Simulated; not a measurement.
# In2GaP3 at 4 levels of theory: results, times and hardware

The system is a crystal of composition In2GaP3. A run at the HSE06 level (6 atoms, 6×6×6 k mesh) took 8.5 min, on 4 threads of an Intel Xeon Platinum 8259CL (Cascade Lake).

Cell: 6 atoms, space group I-4m2, edges of 9.146 Å, angles of 154.4°, 154.4° and 36.6°, 23.84 Å³ per atom. Single points with forces, stress and bands on a path, computed with an electronic-structure code. Settings: no spin polarisation. Hardware for each run: 4 threads of an Intel Xeon Platinum 8259CL (Cascade Lake).

| Method | Basis | k mesh | Gap (eV) | Pressure (GPa) | Largest force (eV/Å) | Wall time |
| --- | --- | --- | --- | --- | --- | --- |
| PBE | PAW, 420 eV | 8×8×8 | 0.78 | 1.9 | 0.009 | 12 s |
| r²SCAN | PAW, 500 eV | 8×8×8 | 1.22 | 0.0 | 0.003 | 16 s |
| HSE06 | PAW, 420 eV | 6×6×6 | 1.59 | 0.0 | 0.068 | 8.5 min |
| PBE0 | PAW, 420 eV | 6×6×6 | 2.19 | −0.2 | 0.072 | 10 min |

No ratio to PBE is drawn for r²SCAN, HSE06 or PBE0, since the runs differ in settings.

Starting cell: 6 atoms, space group I-4m2, edges of 9.223 Å, angles of 154.3°, 154.3° and 36.6°, 24.51 Å³ per atom. Relaxation of cell and atoms, run with an electronic-structure code. Settings: plane waves to 500 eV with PAW; an 8×8×8 k mesh; no spin polarisation. r²SCAN took 60 s on 4 threads of an Intel Xeon Platinum 8259CL (Cascade Lake). Result: relaxed volume 23.84 Å³/atom, gap 1.22 eV.

The HSE06 run was launched with `dft run input.yaml --threads 4 --pin off --max-ram 6451MiB --backend cpu --events-out ev --progress --plain --runs-dir out`.

Times are wall-clock times, each measured once on a shared host, where other jobs can slow it. The times of the program are those of a development build of December 2026. Gaps are read on the k mesh, which can miss the band edges. The results hold for the settings shown, and need not be converged.
